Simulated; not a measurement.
Timings for Ru3O5: PBE, PBE0 and more

Ru3O5 has 8 atoms, and is taken here with a charge of −1 and with spin multiplicity 2. A run at the PBE0-D4/def2-TZVPD level (320 basis functions) finished in 2.4 min, on 4 threads of an Arm Neoverse V2. Every run below took under five minutes.

Neighbour distances: Ru–Ru 2.75 to 2.78 Å, Ru–O 1.61 to 1.91 Å. Single points, run with an electronic-structure code. Settings: def2-TZVPD (320 functions); unrestricted; no search from other starts; core potential. Hardware for each run: 4 threads of an Arm Neoverse V2.

Method     Energy (hartree)  Wall time  Notes
PBE-D4     −660.96233        34 s       started from an earlier run
r²SCAN-D4  −661.14391        80 s       started from an earlier run
PBE0-D4    −660.69732        2.4 min

No ratio to PBE-D4 is drawn for r²SCAN-D4 or PBE0-D4, because of different settings or a start from an earlier run.

The PBE0-D4 run was launched with:
    dft run in.yaml --threads 4 --pin off --events-out ev --progress --plain --max-ram 4787MiB

Times are wall-clock times, each measured once on a host shared with other jobs, which makes it rough. The times of the program are those of a development build of December 2026. Results belong to these settings; their convergence is not shown here.
